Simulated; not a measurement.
What PBE and CCSD(T) cost for C4H6O

C4H6O has 11 atoms, and is taken here as neutral and with spin multiplicity 1. A run at the CCSD(T)/def2-TZVPP level (239 basis functions) needed 2.3 min, on 4 threads of an Arm Neoverse V1. Every run below took under five minutes.

Neighbour distances: C–O 1.25 Å, C–C 1.37 to 1.48 Å, C–H 1.09 to 1.10 Å. Single points, computed with an electronic-structure code. Hardware for each run: 4 threads of an Arm Neoverse V1.

Method     Basis                       Energy (hartree)  Correlation energy (hartree)  HOMO–LUMO gap (eV)  Dipole (D)  Wall time  Notes
PBE-D4     def2-TZVPP (239 functions)  −230.94974        –                             1.96                3.01        2.1 s      also forces
r²SCAN-D4  def2-TZVPP (239 functions)  −231.09709        –                             2.46                3.19        3.8 s      also forces
PBE0-D4    def2-TZVPP (239 functions)  −230.95547        –                             4.32                –           2.1 s
ωB97M-V    def2-TZVPP (239 functions)  −231.12337        –                             8.86                3.38        9.5 s      also forces
ωB97X-V    def2-TZVPP (239 functions)  −231.14876        –                             9.06                –           6.5 s
B2PLYP     def2-TZVPP (239 functions)  −231.03131        –                             –                   –           5.5 s      5 frozen orbitals
MP2        def2-QZVPP (465 functions)  −230.73339        −0.93436                      –                   –           24 s       5 frozen orbitals
CCSD(T)    def2-TZVPP (239 functions)  −230.74426        −0.95585                      –                   –           2.3 min    5 frozen orbitals

At the same numerical settings on the same kind of machine, r²SCAN-D4/def2-TZVPP took about 1.8 times as long as PBE-D4/def2-TZVPP, and ωB97M-V/def2-TZVPP about 4.5 times. No ratio to PBE-D4/def2-TZVPP is drawn for the other higher levels, since the runs differ in settings.

The CCSD(T)/def2-TZVPP run was launched with:
    dft run in.yaml --threads 4 --pin off --events-out ev --progress --plain --max-ram 10444MiB

Each time is the wall time of a single run on a shared host, where other jobs can slow it. The program was a development build of December 2026, and later builds may differ in speed. Unless noted, its times include a search for a lower state from other starts. The results hold for the settings shown, and need not be converged.
